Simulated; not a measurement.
# FeSi128 at 2 levels of theory: results, times and hardware

The system is a supercell of composition FeSi128. A run at the HSE06 level (129 atoms, 1×1×1 shifted k mesh) finished in 3.6 min, on one NVIDIA GB300 GPU and 8 threads of an Arm Neoverse V2. Every run below took under five minutes.

Cell: 129 atoms, edges of 15.366 Å, angles of 60°, 19.89 Å³ per atom. Single point with forces, populations and analysis of states, run with an electronic-structure code. Settings: plane waves to 420 eV with PAW; a 1×1×1 shifted k mesh; spin-polarised; symmetry off. HSE06 took 3.6 min on one NVIDIA GB300 GPU and 8 threads of an Arm Neoverse V2. Result: largest force 0.227 eV/Å.

At one k point in this cell, the results of HSE06 may be off.

Starting cell: 129 atoms, edges of 15.366 Å, angles of 60°, 19.89 Å³ per atom. Its atoms' positions may differ from those above. Relaxation of the atoms, computed with an electronic-structure code. Further output: populations. Settings: plane waves to 420 eV with PAW; a 1×1×1 shifted k mesh; spin-polarised; symmetry off. PBEsol took 10 s on one NVIDIA GB200 GPU and 8 threads of an Arm Neoverse V2. Result: gap 0.52 eV, net moment 2.00 μB.

The HSE06 run was launched with `dft run in.yaml --threads 8 --pin off --max-ram 118750MiB --runs-dir r --events-out ev --progress --plain --backend cuda --devices 0,`.

Times are wall-clock times, each measured once on a host shared with other jobs, which makes it rough. Other jobs may have used the GPU too. The times of the program are those of a development build of December 2026. With spin, its times can include a search for a lower state. Gaps lie between the cell's highest filled and lowest empty level on the k mesh. Results belong to these settings; their convergence is not shown here.
